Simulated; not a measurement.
What r²SCAN and CCSD(T) cost for CH4LiSi

CH4LiSi (SMILES [Li][SiH+]C) has 7 atoms, and is taken here with a charge of +1 and with spin multiplicity 1. A run at the CCSD(T)/def2-TZVPP level (148 basis functions) needed 6.6 s, on 2 threads of an Arm Neoverse V2. Every run below took under ten seconds.

Neighbour distances: Si–C 1.85 Å, Li–Si 2.62 Å, Si–H 1.50 Å, C–H 1.09 to 1.10 Å. Single points, computed with an electronic-structure code. Each run used 2 threads of an Arm Neoverse V2.

Method   Basis                       Energy (hartree)  Correlation energy (hartree)  HOMO–LUMO gap (eV)  Wall time  Notes
PBE0     def2-TZVPD (133 functions)  −337.09818        –                             4.42                1.6 s      also forces
CCSD(T)  def2-TZVPP (148 functions)  −336.74092        −0.36301                      –                   6.6 s      6 frozen orbitals

No ratio is drawn from the two times, since the runs differ in settings.

Another geometry was used too. Neighbour distances: Si–C 1.90 Å, Li–Si 2.61 Å, Si–H 1.48 Å, C–H 1.09 Å. Single point, run with an electronic-structure code. Settings: def2-SVP (61 functions); no search from other starts. r²SCAN-D4 took 0.87 s on 2 threads of an Arm Neoverse V2. Result: energy −337.07715 hartree.

The CCSD(T)/def2-TZVPP run was launched with:
    dft run input.yaml --threads 2 --pin off --max-ram 4350MiB --events-out events.jsonl --progress --plain --runs-dir runs

Each time is the wall time of a single run on a shared host, where other jobs can slow it. The program was a development build of December 2026, and later builds may differ in speed. Unless noted, its times include a search for a lower state from other starts. The results hold for the settings shown, and need not be converged.
